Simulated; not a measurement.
# BSi2NH8S at 2 levels of theory: results, times and hardware

BSi2NH8S (SMILES B[SiH](S)N[SiH3]) has 13 atoms, and is taken here as neutral and with spin multiplicity 1. A run at the r²SCAN-D4/def2-SVP level (122 basis functions) finished in 1.3 s, on 2 threads of an Intel Xeon 6975P-C (Granite Rapids).

Neighbour distances include: Si–S 2.18 Å, Si–N 1.73 to 1.74 Å, B–Si 1.95 Å, S–H 1.32 Å. Single points, computed with an electronic-structure code. Each one ran with 2 threads of an Intel Xeon 6975P-C (Granite Rapids).

| Method | Basis | Energy (hartree) | HOMO–LUMO gap (eV) | Wall time | Notes |
| --- | --- | --- | --- | --- | --- |
| r²SCAN-D4 | def2-SVP (122 functions) | −1061.10695 | 2.61 | 1.3 s | no search from other starts |
| HF | STO-3G (45 functions) | −1047.17926 | – | 0.16 s |  |

No cost ratio is given, since the runs differ in settings.

The r²SCAN-D4/def2-SVP run was launched with `dft run input.yaml --threads 2 --pin off --max-ram 5220MiB --events-out events.jsonl --progress --plain --runs-dir runs`.

Times are wall-clock times, each measured once on a shared host, where other jobs can slow it. The times of the program are those of a development build of December 2026. Unless noted, its times include a search for a lower state from other starts. Results belong to these settings; their convergence is not shown here.
